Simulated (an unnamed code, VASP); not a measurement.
Zn2O2: results and run times by method

The system is an interface cell of composition Zn2O2. A run at the HSE06 level (4 atoms, 4×4×2 k mesh) needed 3.4 s in the unnamed code, on one NVIDIA GB300 GPU and 8 threads of an Arm Neoverse V2.

Cell: 4 atoms, edges of 3.016, 3.016 and 4.264 Å, angles of 90°. Single points with forces, populations and analysis of states, run with the unnamed code. Settings: a 4×4×2 k mesh; no spin polarisation. Each one ran with one NVIDIA GB300 GPU and 8 threads of an Arm Neoverse V2.

Method  Basis        Gap (eV)  Wall time
r²SCAN  PAW, 500 eV  1.57      1.6 s
HSE06   PAW, 420 eV  2.76      3.4 s

No ratio is drawn from the two times, since the runs differ in settings.

Another structure of this composition: 4 atoms, edges of 3.230, 3.230 and 5.215 Å, angles of 90°, 90° and 120°. Single points with forces and stress, run with VASP 6.6.1. Settings: no spin polarisation. Each one ran with 1 MPI rank on an Intel Xeon 6975P-C (Granite Rapids).

Method  Basis                k mesh  Gap (eV)  Largest force (eV/Å)
PBEsol  PAW (O, Zn), 520 eV  6×6×4   0.69      0.000
r²SCAN  PAW (O, Zn), 580 eV  4×4×2   1.23      0.003
HSE06   PAW (O, Zn), 520 eV  4×4×2   2.51      0.010

The HSE06 (unnamed code) run was launched with:
    dft run in.yaml --threads 8 --pin off --max-ram 118750MiB --runs-dir r --events-out ev --progress --plain --backend cuda --devices 0,

Times are wall-clock times, each measured once on a host shared with other jobs, which makes it rough. Other jobs may have used the GPU too. The times of the unnamed code are those of a development build of December 2026. Gaps lie between the cell's highest filled and lowest empty level on the k mesh. The 4×4×2 mesh is coarse, and a denser one would cost more. The results hold for the settings shown, and need not be converged.
